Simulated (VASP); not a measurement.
ZrIn2Te2 at 2 levels of theory: results, times and hardware

The system is a crystal of composition ZrIn2Te2. A run at the r²SCAN level (5 atoms, 12×12×4 k mesh) finished in 18 min in VASP, with 1 MPI rank on an Intel Xeon.

Cell: 5 atoms, space group P-3m1, edges of 3.859, 3.859 and 11.655 Å, angles of 90°, 90° and 120°, 30.07 Å³ per atom. Single points with forces and stress, computed with VASP 6.6.1. Settings: a 12×12×4 k mesh; no spin polarisation.

Method  Basis                          Gap (eV)  Pressure (GPa)  Largest force (eV/Å)  Wall time  Hardware                      Notes
PBE     PAW (In_d, Te, Zr_sv), 500 eV  none      0.0             0.016                 3.7 min    1 MPI rank, AMD EPYC (Zen 5)  also fields on a grid
r²SCAN  PAW (In_d, Te, Zr_sv), 550 eV  none      −0.3            0.140                 18 min     1 MPI rank, Intel Xeon

No ratio is drawn from the two times, since the runs differ in hardware and settings. The time of r²SCAN includes a first step with PBE, which took 4.9 min.

Each step of the r²SCAN run was launched with:
    mpirun -np 1 vasp_std > vasp.out

Each time is the wall time of a single run on a shared host, where other jobs can slow it. Results belong to these settings; their convergence is not shown here.
